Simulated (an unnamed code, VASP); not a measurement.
# The cost of calculations on Sn2H

The system is a crystal of composition Sn2H. A relaxation of cell and atoms at the r²SCAN level (3 atoms, 12×12×8 k mesh) took 2.1 min in the unnamed code, on 1 thread of an Arm Neoverse V1.

Starting cell: 3 atoms, space group P-3m1, edges of 3.401, 3.401 and 5.718 Å, angles of 90°, 90° and 120°, 19.10 Å³ per atom. Relaxation of cell and atoms, computed with the unnamed code. Settings: plane waves to 500 eV with PAW; a 12×12×8 k mesh; no spin polarisation. r²SCAN took 2.1 min on 1 thread of an Arm Neoverse V1. Result: relaxed volume 19.14 Å³/atom, no gap.

Another cell: 3 atoms, space group P-3m1, edges of 3.459, 3.459 and 5.679 Å, angles of 90°, 90° and 120°, 19.61 Å³ per atom. Single point with forces and stress, computed with VASP 6.6.1. Settings: plane waves to 520 eV with PAW (H, Sn_d); an 18×18×8 k mesh; no spin polarisation; PBE. Result: no gap, pressure 0.0 GPa, largest force 0.011 eV/Å.

The r²SCAN run was launched with `dft run input.yaml --threads 1 --pin off --max-ram 2560MiB --backend cpu --events-out ev --progress --plain --runs-dir out`.

Times are wall-clock times, each measured once on a host shared with other jobs, which makes it rough. The unnamed code was a development build of December 2026, and later builds may differ in speed. The results hold for the settings shown, and need not be converged.
